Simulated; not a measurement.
# How long does r²SCAN take for MgSiNH5?

MgSiNH5 (SMILES N[SiH+][MgH2-]) has 8 atoms, and is taken here as neutral and with spin multiplicity 1. A run at the r²SCAN-D4/def2-SVP level (75 basis functions) took 4.8 s, on 1 thread of an AMD EPYC (Zen 3). Every run below took under ten seconds.

Neighbour distances include: Mg–Si 2.63 Å, Si–N 1.71 Å, Si–H 1.51 Å, Mg–H 1.65 to 1.66 Å. Single points, run with an electronic-structure code. Each one ran with 1 thread of an AMD EPYC (Zen 3).
- r²SCAN-D4 (def2-SVP, 75 functions; no search from other starts): 4.8 s; energy −546.96729 hartree
- HF (STO-3G, 28 functions): 1.0 s; energy −539.25871 hartree

No ratio is drawn from the two times, since the runs differ in settings.

The r²SCAN-D4/def2-SVP run was launched with `dft run input.yaml --threads 1 --pin off --max-ram 2610MiB --events-out events.jsonl --progress --plain --runs-dir runs`.

Each time is the wall time of a single run on a host shared with other jobs, which makes it rough. The program was a development build of December 2026, and later builds may differ in speed. Unless noted, its times include a search for a lower state from other starts. The results hold for the settings shown, and need not be converged.
